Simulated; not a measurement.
# The cost of calculations on Ti2WSi6

The system is a crystal of composition Ti2WSi6. A run at the r²SCAN level (9 atoms, 8×8×6 k mesh) finished in 2.7 min, on 2 threads of an Arm Neoverse N1. Every run below took under five minutes.

Cell: 9 atoms, space group C222, edges of 4.686, 4.686 and 6.484 Å, angles of 90°, 90° and 120°, 13.71 Å³ per atom. Single points with forces and stress, run with an electronic-structure code. Settings: no spin polarisation.
- PBE (plane waves to 420 eV with PAW; 4×4×4 mesh): 3.3 s on 2 threads of an Intel Xeon 6975P-C (Granite Rapids); no gap, pressure 2.9 GPa, largest force 0.130 eV/Å
- r²SCAN (plane waves to 500 eV with PAW; 8×8×6 mesh; also Bader charges and fields on a grid): 2.7 min on 2 threads of an Arm Neoverse N1; no gap, pressure −0.2 GPa, largest force 0.034 eV/Å

No cost ratio is given, since the runs differ in hardware and settings.

The r²SCAN run was launched with `dft run input.yaml --threads 2 --pin off --max-ram 4096MiB --backend cpu --events-out ev --progress --plain --runs-dir out`.

Each time is the wall time of a single run on a shared host, where other jobs can slow it. The program was a development build of December 2026, and later builds may differ in speed. The results hold for the settings shown, and need not be converged.
